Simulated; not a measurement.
The cost of calculations on NaH2O

NaH2O has 4 atoms, and is taken here with a charge of +1 and with spin multiplicity 1. A run at the B3LYP-D4/def2-TZVPP level (91 basis functions) finished in 20 s, on 2 threads of an Arm Neoverse V2. Every run below took under five minutes.

Neighbour distances: Na–O 2.07 Å, O–H 0.96 Å. No bond of normal length joins NaHO and H, which come within 23.43 Å. Single points, run with an electronic-structure code. Settings: def2-TZVPP (91 functions). Each one ran with 2 threads of an Arm Neoverse V2.

Method     Energy (hartree)  HOMO–LUMO gap (eV)  Wall time
PBE-D4     −238.14553        –                   11 s
r²SCAN-D4  −238.26161        –                   26 s
B3LYP-D4   −238.32604        –                   20 s
PBE0-D4    −238.11221        0.15                9.0 s
ωB97M-V    −238.19268        –                   70 s

On like hardware and at like settings, r²SCAN-D4 took about 2.3 times as long as PBE-D4, and ωB97M-V about 6.4 times.

The B3LYP-D4 run was launched with:
    dft run in.yaml --threads 2 --pin off --events-out ev --progress --plain --max-ram 4352MiB

Times are wall-clock times, each measured once on a host shared with other jobs, which makes it rough. The times of the program are those of a development build of December 2026. Unless noted, its times include a search for a lower state from other starts. The results hold for the settings shown, and need not be converged.
